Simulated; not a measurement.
# LiAlBH3: results and run times by method

LiAlBH3 has 6 atoms, and is taken here as neutral and with spin multiplicity 1. A run at the CCSD(T)/def2-TZVPP level (134 basis functions) took 7.0 s, on 2 threads of an Intel Xeon Platinum 8175M (Skylake).

Neighbour distances include: Al–B 2.02 Å, Li–Al 2.37 Å, Li–B 2.44 Å, Al–H 1.66 Å. Single points, run with an electronic-structure code. Settings: def2-TZVPP (134 functions). Hardware for each run: 2 threads of an Intel Xeon Platinum 8175M (Skylake).

| Method | Energy (hartree) | Correlation energy (hartree) | HOMO–LUMO gap (eV) | Wall time | Notes |
| --- | --- | --- | --- | --- | --- |
| PBE-D4 | −276.31150 | – | – | 1.4 s |  |
| r²SCAN-D4 | −276.46361 | – | – | 2.4 s |  |
| B3LYP-D4 | −276.56157 | – | – | 1.9 s |  |
| PBE0-D4 | −276.34249 | – | 3.32 | 1.5 s |  |
| ωB97M-V | −276.46247 | – | – | 5.5 s |  |
| CCSD(T) | −275.99024 | −0.28960 | – | 7.0 s | 6 frozen orbitals |

On like hardware and at like settings, r²SCAN-D4 took about 1.7 times as long as PBE-D4, ωB97M-V about 4.1 times and CCSD(T) about 5.2 times.

The CCSD(T) run was launched with `dft run in.yaml --threads 2 --pin off --events-out ev --progress --plain --max-ram 4352MiB`.

Each time is the wall time of a single run on a host shared with other jobs, which makes it rough. The program was a development build of December 2026, and later builds may differ in speed. Unless noted, its times include a search for a lower state from other starts. The results hold for the settings shown, and need not be converged.
